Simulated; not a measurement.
# The cost of calculations on C5H7NSSi

C5H7NSSi (SMILES c1csc(C2C[SiH2]2)n1) has 15 atoms, and is taken here as neutral and with spin multiplicity 1. A run at the CCSD(T)/def2-SVP level (155 basis functions) needed 39 s, on 4 threads of an Arm Neoverse V1. Every run below took under a minute.

Neighbour distances include: C–S 1.72 to 1.74 Å, Si–C 1.85 to 1.89 Å, C–N 1.30 to 1.36 Å, C–C 1.37 to 1.54 Å. Single points, computed with an electronic-structure code. Each one ran with 4 threads of an Arm Neoverse V1.
- MP2 (def2-TZVPP, 368 functions; 16 frozen orbitals): 14 s; energy −935.68253 hartree, correlation energy −1.30265 hartree
- CCSD(T) (def2-SVP, 155 functions; 16 frozen orbitals): 39 s; energy −935.02389 hartree, correlation energy −1.16225 hartree

No cost ratio is given, since the runs differ in settings.

Another geometry was used too. Neighbour distances include: C–S 1.73 to 1.77 Å, Si–C 1.87 to 1.92 Å, C–N 1.29 to 1.35 Å, C–C 1.36 to 1.53 Å. Single point, computed with an electronic-structure code. Settings: def2-SVP (155 functions); no search from other starts. r²SCAN-D4 took 2.4 s on 4 threads of an Arm Neoverse V1. Result: energy −936.54398 hartree.

The CCSD(T)/def2-SVP run was launched with `dft run input.yaml --threads 4 --pin off --max-ram 7830MiB --events-out events.jsonl --progress --plain --runs-dir runs`.

Each time is the wall time of a single run on a shared host, where other jobs can slow it. The times of the program are those of a development build of December 2026. Unless noted, its times include a search for a lower state from other starts. Results belong to these settings; their convergence is not shown here.
